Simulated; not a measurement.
# The cost of calculations on CH2BBrF

CH2BBrF (SMILES FB[CH+]Br) has 6 atoms, and is taken here with a charge of +1 and with spin multiplicity 1. A run at the CCSD(T)/def2-TZVP level (153 basis functions) finished in 2.7 min, on 1 thread of an AMD EPYC (Zen 3). Every run below took under five minutes.

Neighbour distances include: C–Br 1.76 Å, B–F 1.29 Å, B–C 1.60 Å, C–H 1.11 Å. Single points, run with an electronic-structure code. Each run used 1 thread of an AMD EPYC (Zen 3).

| Method | Basis | Energy (hartree) | Correlation energy (hartree) | HOMO–LUMO gap (eV) | Wall time | Notes |
| --- | --- | --- | --- | --- | --- | --- |
| PBE0 | def2-TZVPD (189 functions) | −2737.42091 | – | 4.35 | 19 s | also forces |
| CCSD(T) | def2-TZVP (153 functions) | −2736.14321 | −0.79949 | – | 2.7 min | 12 frozen orbitals |

No ratio is drawn from the two times, since the runs differ in settings.

Another geometry was used too. Neighbour distances include: C–Br 1.79 Å, B–F 1.27 Å, B–C 1.55 Å, C–H 1.10 Å. Single point, computed with an electronic-structure code. Settings: def2-SVP (84 functions); no search from other starts. r²SCAN-D4 took 4.2 s on 1 thread of an AMD EPYC (Zen 3). Result: energy −2737.29774 hartree, HOMO–LUMO gap 2.44 eV.

The CCSD(T)/def2-TZVP run was launched with `dft run input.yaml --threads 1 --pin off --max-ram 2610MiB --events-out events.jsonl --progress --plain --runs-dir runs`.

Times are wall-clock times, each measured once on a host shared with other jobs, which makes it rough. The program was a development build of December 2026, and later builds may differ in speed. Unless noted, its times include a search for a lower state from other starts. The results hold for the settings shown, and need not be converged.
